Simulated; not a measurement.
Timings for C2H8OSi3: r²SCAN, CCSD(T) and more

C2H8OSi3 (SMILES C#C[SiH](O)[SiH2][SiH3]) has 14 atoms, and is taken here as neutral and with spin multiplicity 1. A run at the CCSD(T)/def2-SVP level (136 basis functions) took 14 s, on 2 threads of an Intel Xeon 6975P-C (Granite Rapids). Every run below took under a minute.

Neighbour distances include: Si–Si 2.35 Å, Si–O 1.67 Å, Si–C 1.84 Å, C–C 1.22 Å. Single points, run with an electronic-structure code. Hardware for each run: 2 threads of an Intel Xeon 6975P-C (Granite Rapids).

Method   Basis                       Energy (hartree)  Correlation energy (hartree)  Wall time  Notes
MP2      def2-TZVPP (331 functions)  −1023.05294       −0.91220                      11 s       18 frozen orbitals
CCSD(T)  def2-SVP (136 functions)    −1022.47149       −0.82946                      14 s       18 frozen orbitals

No ratio is drawn from the two times, since the runs differ in settings.

Another geometry was used too. Neighbour distances include: Si–Si 2.31 to 2.32 Å, Si–O 1.63 Å, Si–C 1.86 Å, C–C 1.20 Å. Single point, computed with an electronic-structure code. Settings: def2-SVP (136 functions); no search from other starts. r²SCAN-D4 took 1.8 s on 2 threads of an Intel Xeon 6975P-C (Granite Rapids). Result: energy −1024.13385 hartree, HOMO–LUMO gap 5.44 eV.

The CCSD(T)/def2-SVP run was launched with:
    dft run input.yaml --threads 2 --pin off --max-ram 5220MiB --events-out events.jsonl --progress --plain --runs-dir runs

Times are wall-clock times, each measured once on a shared host, where other jobs can slow it. The times of the program are those of a development build of December 2026. Unless noted, its times include a search for a lower state from other starts. Results belong to these settings; their convergence is not shown here.
